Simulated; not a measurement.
How long does CCSD(T) take for GeSi2H4Se?

GeSi2H4Se has 8 atoms, and is taken here as neutral and with spin multiplicity 1. A run at the CCSD(T)/def2-SVP level (120 basis functions) took 14 s, on 2 threads of an Arm Neoverse V2. Every run below took under a minute.

Neighbour distances include: Ge–Se 2.52 Å, Si–Se 2.24 Å, Ge–Si 2.53 to 2.60 Å, Si–Si 2.28 Å. Single points, run with an electronic-structure code. Each run used 2 threads of an Arm Neoverse V2.

Method   Basis                       Energy (hartree)  Correlation energy (hartree)  Wall time  Notes
MP2      def2-TZVPP (236 functions)  −5056.18576       −0.75784                      8.1 s      28 frozen orbitals
CCSD(T)  def2-SVP (120 functions)    −5055.36245       −0.70507                      14 s       28 frozen orbitals

No ratio is drawn from the two times, since the runs differ in settings.

The CCSD(T)/def2-SVP run was launched with:
    dft run input.yaml --threads 2 --pin off --max-ram 4350MiB --events-out events.jsonl --progress --plain --runs-dir runs

Each time is the wall time of a single run on a host shared with other jobs, which makes it rough. The times of the program are those of a development build of December 2026. Unless noted, its times include a search for a lower state from other starts. The results hold for the settings shown, and need not be converged.
